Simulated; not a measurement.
# BSiH3Te: results and run times by method

BSiH3Te has 6 atoms, and is taken here as neutral and with spin multiplicity 1. A run at the CCSD(T)/def2-TZVPP level (165 basis functions) needed 45 s, on 2 threads of an Arm Neoverse V1.

Neighbour distances include: B–Te 2.14 Å, B–Si 1.83 Å, Te–H 1.66 Å, Si–H 1.71 Å. Single points, computed with an electronic-structure code. Settings: def2-TZVPP (165 functions); core potential. Hardware for each run: 2 threads of an Arm Neoverse V1.

| Method | Energy (hartree) | Correlation energy (hartree) | HOMO–LUMO gap (eV) | Wall time | Notes |
| --- | --- | --- | --- | --- | --- |
| PBE-D4 | −583.93055 | – | – | 1.9 s |  |
| r²SCAN-D4 | −584.18142 | – | – | 3.7 s |  |
| B3LYP-D4 | −584.24454 | – | – | 3.3 s |  |
| PBE0-D4 | −583.97856 | – | 4.87 | 4.0 s |  |
| ωB97M-V | −584.05382 | – | – | 9.5 s |  |
| CCSD(T) | −583.02218 | −0.72185 | – | 45 s | 10 frozen orbitals |

At the same numerical settings on the same kind of machine, r²SCAN-D4 took about 1.9 times as long as PBE-D4, ωB97M-V about 5.0 times and CCSD(T) about 23 times.

The CCSD(T) run was launched with `dft run in.yaml --threads 2 --pin off --events-out ev --progress --plain --max-ram 4352MiB`.

Times are wall-clock times, each measured once on a host shared with other jobs, which makes it rough. The times of the program are those of a development build of December 2026. Unless noted, its times include a search for a lower state from other starts. The results hold for the settings shown, and need not be converged.
